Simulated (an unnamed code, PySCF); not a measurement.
# C5H9GaO at 3 levels of theory: results, times and hardware

C5H9GaO (SMILES C#[C][GaH-]1[CH2]C[O+]1C) has 16 atoms, and is taken here as neutral and with spin multiplicity 1. An NMR calculation at the PBE0/pcSseg-1 level (188 basis functions) finished in PySCF, on 1 thread of an Arm Neoverse V2.

Neighbour distances include: Ga–O 2.16 Å, Ga–C 1.96 to 2.05 Å, C–O 1.41 to 1.44 Å, C–C 1.21 to 1.53 Å. Single points, run with the unnamed code. Each run used 4 threads of an Arm Neoverse V1.
- r²SCAN-D4 (def2-SVP, 161 functions; no search from other starts): 2.9 s; energy −2195.32776 hartree
- HF (STO-3G, 57 functions): 0.32 s; energy −2166.94282 hartree

No cost ratio is given, since the runs differ in settings.

Another geometry was used too. Neighbour distances include: Ga–O 2.16 Å, Ga–C 1.97 to 2.05 Å, C–O 1.41 to 1.44 Å, C–C 1.21 to 1.53 Å. NMR calculation with field gradients, computed with PySCF 2.14.0 (with in-house routines). Settings: pcSseg-1 (188 functions); density fitting; PBE0. Result: mean C shielding 113.9 ppm, mean H shielding 28.41 ppm, HOMO–LUMO gap 6.82 eV.

The r²SCAN-D4/def2-SVP run was launched with `dft run input.yaml --threads 4 --pin off --max-ram 7830MiB --events-out events.jsonl --progress --plain --runs-dir runs`.

Times are wall-clock times, each measured once on a shared host, where other jobs can slow it. The unnamed code was a development build of December 2026, and later builds may differ in speed. Unless noted, its times include a search for a lower state from other starts. Results belong to these settings; their convergence is not shown here.
